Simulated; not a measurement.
# The cost of calculations on In2N

In2N has 3 atoms, and is taken here with a charge of +1 and with spin multiplicity 3, which need not be its ground state. A run at the PBE0-D4/def2-TZVP level (131 basis functions) needed 5.0 s, on 4 threads of an Arm Neoverse V2. Every run below took under a minute.

Neighbour distances: In–N 1.99 Å. Single points, computed with an electronic-structure code. Settings: def2-TZVP (131 functions); unrestricted; no search from other starts; core potential. Each one ran with 4 threads of an Arm Neoverse V2.

| Method | Energy (hartree) | Wall time | Notes |
| --- | --- | --- | --- |
| PBE-D4 | −434.70304 | 3.1 s | started from an earlier run |
| r²SCAN-D4 | −434.86331 | 19 s | started from an earlier run |
| PBE0-D4 | −434.69004 | 5.0 s |  |

No ratio to PBE-D4 is drawn for r²SCAN-D4 or PBE0-D4, because of different settings or a start from an earlier run.

The PBE0-D4 run was launched with `dft run in.yaml --threads 4 --pin off --events-out ev --progress --plain --max-ram 3916MiB`.

Each time is the wall time of a single run on a shared host, where other jobs can slow it. The program was a development build of December 2026, and later builds may differ in speed. Results belong to these settings; their convergence is not shown here.
